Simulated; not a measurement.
# BSiH5ClF: results and run times by method

BSiH5ClF has 9 atoms, and is taken here as neutral and with spin multiplicity 1. A geometry optimisation at the PBE0/def2-SVP level (89 basis functions) finished in 52 s, on 2 threads of an Arm Neoverse V1. Every run below took under five minutes.

Neighbour distances at the start: B–Cl 1.76 Å, B–F 1.32 Å, Si–H 1.47 to 1.49 Å, B–H 1.20 Å. No bond of normal length joins BHClF and SiH4, which come within 1.99 Å. Geometry optimisation, computed with an electronic-structure code. Settings: def2-SVP (89 functions). PBE0 took 52 s on 2 threads of an Arm Neoverse V1. Result: energy −876.71540 hartree, dipole 0.61 D.

Neighbour distances at the start: B–Cl 1.83 Å, B–F 1.33 Å, Si–H 1.48 to 1.50 Å, B–H 1.20 Å. No bond of normal length joins BHClF and SiH4, which come within 1.95 Å. Geometry optimisation, run with an electronic-structure code. Settings: 6-31G* (78 functions). PBE took 1.9 min on 1 thread of an AMD EPYC 7R43 (Zen 3). Result: energy −876.92692 hartree, dipole 0.60 D.

The PBE0/def2-SVP run was launched with `dft run input.yaml --threads 2 --pin off --max-ram 3072MiB --backend cpu --events-out ev --progress --plain --runs-dir out`.

Each time is the wall time of a single run on a host shared with other jobs, which makes it rough. The program was a development build of December 2026, and later builds may differ in speed. Unless noted, its times include a search for a lower state from other starts. The results hold for the settings shown, and need not be converged.
